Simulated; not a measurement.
What PBE and HSE06 cost for TiSnO4

The system is a crystal of composition TiSnO4. A run at the HSE06 level (12 atoms, 4×4×2 k mesh) finished in 43 s, on one NVIDIA H100 GPU and 2 threads of an AMD EPYC 7R13 (Zen 3). Every run below took under a minute.

Cell: 12 atoms, space group P-42_1m, edges of 4.672, 4.672 and 6.189 Å, angles of 90°, 11.26 Å³ per atom. Single points with forces, stress and bands on a path, run with an electronic-structure code. Settings: no spin polarisation. Hardware for each run: one NVIDIA H100 GPU and 2 threads of an AMD EPYC 7R13 (Zen 3).

Method  Basis        k mesh  Gap (eV)  Pressure (GPa)  Largest force (eV/Å)  Wall time
PBE     PAW, 420 eV  6×6×4   1.80      6.6             0.183                 4.1 s
r²SCAN  PAW, 500 eV  6×6×4   2.23      0.0             0.001                 4.4 s
HSE06   PAW, 420 eV  4×4×2   3.49      −2.2            0.106                 43 s
PBE0    PAW, 420 eV  4×4×2   4.26      −2.3            0.106                 35 s

No ratio to PBE is drawn for r²SCAN, HSE06 or PBE0, since the runs differ in settings.

Starting cell: 12 atoms, space group P-42_1m, edges of 4.728, 4.728 and 6.243 Å, angles of 90°, 11.63 Å³ per atom. Relaxations of cell and atoms, computed with an electronic-structure code. Settings: a 6×6×4 k mesh; no spin polarisation. Each run used one NVIDIA H100 GPU and 2 threads of an AMD EPYC 7R13 (Zen 3).

Method  Basis        Relaxed volume (Å³/atom)  Gap (eV)  Wall time  Notes
PBEsol  PAW, 420 eV  11.26                     1.74      18 s
r²SCAN  PAW, 500 eV  11.26                     2.23      21 s       also fields on a grid

No cost ratio is given, since the runs differ in settings.

Times are wall-clock times, each measured once on a shared host, where other jobs can slow it. Other jobs may have used the GPU too. The program was a development build of December 2026, and later builds may differ in speed. Gaps are read on the k mesh, which can miss the band edges. The results hold for the settings shown, and need not be converged.
